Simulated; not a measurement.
The cost of calculations on AlSnSiNH6O

AlSnSiNH6O (SMILES [OH][Al]1[SiH2][NH][SnH2]1) has 11 atoms, and is taken here as neutral and with spin multiplicity 1. A run at the CCSD(T)/def2-TZVPP level (280 basis functions) finished in 5.9 min, on 4 threads of an Arm Neoverse V1.

Neighbour distances include: Al–Sn 2.67 Å, Sn–N 2.08 Å, Al–Si 2.44 Å, Al–O 1.69 Å. Single points, computed with an electronic-structure code. Settings: core potential. Each run used 4 threads of an Arm Neoverse V1.

Method     Basis                       Energy (hartree)  Correlation energy (hartree)  HOMO–LUMO gap (eV)  Dipole (D)  Wall time  Notes
LDA        def2-TZVPP (280 functions)  −876.39498        –                             3.10                –           1.8 s
revPBE-D4  def2-TZVPP (280 functions)  −879.86444        –                             3.18                –           3.0 s
B97M-V     def2-TZVPP (280 functions)  −879.79078        –                             3.38                –           13 s
r²SCAN-D4  def2-TZVPP (280 functions)  −879.91501        –                             3.48                1.84        7.0 s      also forces
BHLYP-D4   def2-TZVPP (280 functions)  −879.82627        –                             6.42                –           5.0 s
HSE06-D4   def2-TZVPP (280 functions)  −879.56394        –                             4.03                –           5.5 s
PBE0-D4    def2-TZVPP (280 functions)  −879.58513        –                             4.78                –           4.9 s
B2PLYP     def2-TZVPP (280 functions)  −879.41202        –                             –                   –           9.0 s      16 frozen orbitals
MP2        def2-QZVPP (516 functions)  −878.41196        −1.23806                      –                   –           30 s       16 frozen orbitals
RPA@PBE    def2-TZVPP (280 functions)  −878.61824        −1.54667                      –                   –           11 s       16 frozen orbitals
CCSD(T)    def2-TZVPP (280 functions)  −878.19306        −1.04338                      –                   –           5.9 min    16 frozen orbitals

On like hardware and at like settings, B2PLYP/def2-TZVPP took about 5.0 times as long as LDA/def2-TZVPP, RPA@PBE/def2-TZVPP about 6.1 times and CCSD(T)/def2-TZVPP about 200 times. No ratio to LDA/def2-TZVPP is drawn for r²SCAN-D4/def2-TZVPP or MP2/def2-QZVPP, since the runs differ in settings.

The CCSD(T)/def2-TZVPP run was launched with:
    dft run in.yaml --threads 4 --pin off --events-out ev --progress --plain --max-ram 10444MiB

Times are wall-clock times, each measured once on a host shared with other jobs, which makes it rough. The times of the program are those of a development build of December 2026. Unless noted, its times include a search for a lower state from other starts. The results hold for the settings shown, and need not be converged.
